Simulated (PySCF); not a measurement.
# Timings for C10H10La: PBE, CAM-B3LYP and more

C10H10La has 21 atoms, and is taken here with a charge of +1 and with spin multiplicity 1. A run at the CAM-B3LYP level (223 basis functions) finished in 29 s in PySCF, on 4 threads of an Intel Xeon 6975P-C (Granite Rapids), building on an earlier run. Every run below took under a minute.

Neighbour distances: La–C 2.78 Å, C–C 1.42 Å, C–H 1.09 Å. Single points with forces, run with PySCF 2.14.0. Settings: La lcecp-1-SVP with ECP46, C def2-SVP, H def2-SVP (223 functions); density fitting; started from an earlier run. Each run used 4 threads of an Intel Xeon 6975P-C (Granite Rapids).

| Method | Energy (hartree) | HOMO–LUMO gap (eV) | Wall time |
| --- | --- | --- | --- |
| PBE | −417.74313 | 2.38 | 23 s |
| TPSS | −418.33341 | 2.55 | 36 s |
| r²SCAN | −418.01657 | 2.74 | 36 s |
| CAM-B3LYP | −417.95652 | 6.27 | 29 s |

No ratio to PBE is drawn for TPSS, r²SCAN or CAM-B3LYP, because of a start from an earlier run.

The CAM-B3LYP run was launched with `OMP_NUM_THREADS=4 python run.py`.

Times are wall-clock times, each measured once on a shared host, where other jobs can slow it. Results belong to these settings; their convergence is not shown here.
